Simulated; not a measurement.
# What PBE and CCSD(T) cost for CH3Al2N

CH3Al2N has 7 atoms, and is taken here as neutral and with spin multiplicity 1. A run at the CCSD(T)/def2-TZVPP level (188 basis functions) finished in 40 s, on 2 threads of an Arm Neoverse V1.

Neighbour distances include: Al–Al 2.56 Å, Al–N 2.12 to 2.13 Å, Al–C 2.08 Å, C–N 1.28 Å. Single points, computed with an electronic-structure code. Settings: def2-TZVPP (188 functions). Hardware for each run: 2 threads of an Arm Neoverse V1.
- PBE-D4: 2.5 s; energy −579.08919 hartree
- r²SCAN-D4: 5.5 s; energy −579.35881 hartree
- B3LYP-D4: 2.8 s; energy −579.52386 hartree
- PBE0-D4: 3.2 s; energy −579.12804 hartree, HOMO–LUMO gap 3.64 eV
- ωB97M-V: 12 s; energy −579.39809 hartree
- CCSD(T) (12 frozen orbitals): 40 s; energy −578.39865 hartree, correlation energy −0.56755 hartree

On like hardware and at like settings, r²SCAN-D4 took about 2.2 times as long as PBE-D4, ωB97M-V about 4.6 times and CCSD(T) about 16 times.

The CCSD(T) run was launched with `dft run in.yaml --threads 2 --pin off --events-out ev --progress --plain --max-ram 4352MiB`.

Times are wall-clock times, each measured once on a host shared with other jobs, which makes it rough. The program was a development build of December 2026, and later builds may differ in speed. Unless noted, its times include a search for a lower state from other starts. Results belong to these settings; their convergence is not shown here.
